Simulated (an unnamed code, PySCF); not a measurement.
# What r²SCAN and CCSD(T) cost for C5H7F3O

C5H7F3O (SMILES CC1OCC1C(F)(F)F) has 16 atoms, and is taken here as neutral and with spin multiplicity 1. A run at the CCSD(T)/def2-SVP level (161 basis functions) finished in 3.8 min in the unnamed code, on 2 threads of an Intel Xeon at 2.5 GHz (Skylake/Cascade Lake).

Neighbour distances: C–F 1.35 to 1.36 Å, C–O 1.44 to 1.45 Å, C–C 1.51 to 1.55 Å, C–H 1.11 to 1.12 Å. Single points, run with the unnamed code. Hardware for each run: 2 threads of an Intel Xeon at 2.5 GHz (Skylake/Cascade Lake).

| Method | Basis | Energy (hartree) | Correlation energy (hartree) | Wall time | Notes |
| --- | --- | --- | --- | --- | --- |
| MP2 | def2-TZVPP (377 functions) | −568.61581 | −1.80732 | 51 s | 9 frozen orbitals |
| CCSD(T) | def2-SVP (161 functions) | −567.64151 | −1.51129 | 3.8 min | 9 frozen orbitals |

No cost ratio is given, since the runs differ in settings.

Another geometry was used too. Neighbour distances: C–F 1.34 Å, C–O 1.42 to 1.43 Å, C–C 1.51 to 1.54 Å, C–H 1.09 to 1.10 Å. TDDFT calculation with polarisability, run with PySCF 2.14.0 (with in-house routines). Settings: def2-SVPD (248 functions); density fitting; PBE0 (6 singlets and 2 triplets). Result: lowest singlet excitation 7.16 eV, HOMO–LUMO gap 8.38 eV.

Neighbour distances: C–F 1.34 Å, C–O 1.42 to 1.43 Å, C–C 1.51 to 1.54 Å, C–H 1.09 to 1.10 Å. Single point, run with the unnamed code. Settings: def2-SVP (161 functions); no search from other starts. r²SCAN-D4 took 2.3 s on 4 threads of an Arm Neoverse V1. Result: energy −568.77388 hartree.

The CCSD(T)/def2-SVP run was launched with `dft run input.yaml --threads 2 --pin off --max-ram 5220MiB --events-out events.jsonl --progress --plain --runs-dir runs`.

Each time is the wall time of a single run on a shared host, where other jobs can slow it. The unnamed code was a development build of December 2026, and later builds may differ in speed. Unless noted, its times include a search for a lower state from other starts. The results hold for the settings shown, and need not be converged.
